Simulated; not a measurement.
# The cost of calculations on C2H5BClGa

C2H5BClGa has 10 atoms, and is taken here as neutral and with spin multiplicity 1. A run at the CCSD(T)/def2-SVP level (117 basis functions) finished in 18 s, on 2 threads of an Arm Neoverse V1. Every run below took under a minute.

Neighbour distances include: Ga–Cl 2.78 Å, Ga–C 2.22 Å, B–Cl 1.87 Å, B–C 1.49 to 1.57 Å. Single points, computed with an electronic-structure code. Hardware for each run: 2 threads of an Arm Neoverse V1.
- PBE0 (def2-TZVPD, 256 functions; also forces): 15 s; energy −2488.69462 hartree, HOMO–LUMO gap 4.52 eV, dipole 1.49 D
- MP2 (def2-TZVPP, 253 functions; 17 frozen orbitals): 10 s; energy −2487.02684 hartree, correlation energy −0.84755 hartree
- CCSD(T) (def2-SVP, 117 functions; 17 frozen orbitals): 18 s; energy −2486.42969 hartree, correlation energy −0.76602 hartree

No ratio to PBE0/def2-TZVPD is drawn for MP2/def2-TZVPP or CCSD(T)/def2-SVP, since the runs differ in settings.

Another geometry was used too. Neighbour distances include: Ga–Cl 2.50 Å, Ga–C 2.45 Å, B–Cl 1.82 Å, B–C 1.46 to 1.58 Å. Single point, computed with an electronic-structure code. Settings: def2-SVP (117 functions); no search from other starts. r²SCAN-D4 took 2.8 s on 2 threads of an Arm Neoverse V1. Result: energy −2488.60437 hartree.

The CCSD(T)/def2-SVP run was launched with `dft run input.yaml --threads 2 --pin off --max-ram 4350MiB --events-out events.jsonl --progress --plain --runs-dir runs`.

Times are wall-clock times, each measured once on a host shared with other jobs, which makes it rough. The times of the program are those of a development build of December 2026. Unless noted, its times include a search for a lower state from other starts. Results belong to these settings; their convergence is not shown here.
